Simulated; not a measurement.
# C4H10MgO: results and run times by method

C4H10MgO (SMILES CC(C)(C)[O][MgH]) has 16 atoms, and is taken here as neutral and with spin multiplicity 3, which need not be its ground state. A run at the PBE0/def2-SVPD level (204 basis functions) needed 7.0 min, on 2 threads of an Arm Neoverse V1.

Neighbour distances include: Mg–O 1.78 Å, C–O 1.39 Å, C–C 1.53 Å, Mg–H 1.69 Å. Single point, computed with an electronic-structure code. Settings: def2-SVPD (204 functions); unrestricted. PBE0 took 7.0 min on 2 threads of an Arm Neoverse V1. Result: energy −432.98107 hartree.

Another geometry was used too. Neighbour distances include: Mg–O 1.68 Å, C–O 1.38 Å, C–C 1.54 Å, Mg–H 1.53 Å. Single point, computed with an electronic-structure code. Settings: def2-SVP (138 functions); unrestricted; no search from other starts. r²SCAN-D4 took 17 s on 2 threads of an Arm Neoverse V1. Result: energy −433.16552 hartree.

The PBE0/def2-SVPD run was launched with `dft run input.yaml --threads 2 --pin off --max-ram 6090MiB --events-out events.jsonl --progress --plain --runs-dir runs`.

Times are wall-clock times, each measured once on a host shared with other jobs, which makes it rough. The times of the program are those of a development build of December 2026. Unless noted, its times include a search for a lower state from other starts. Results belong to these settings; their convergence is not shown here.
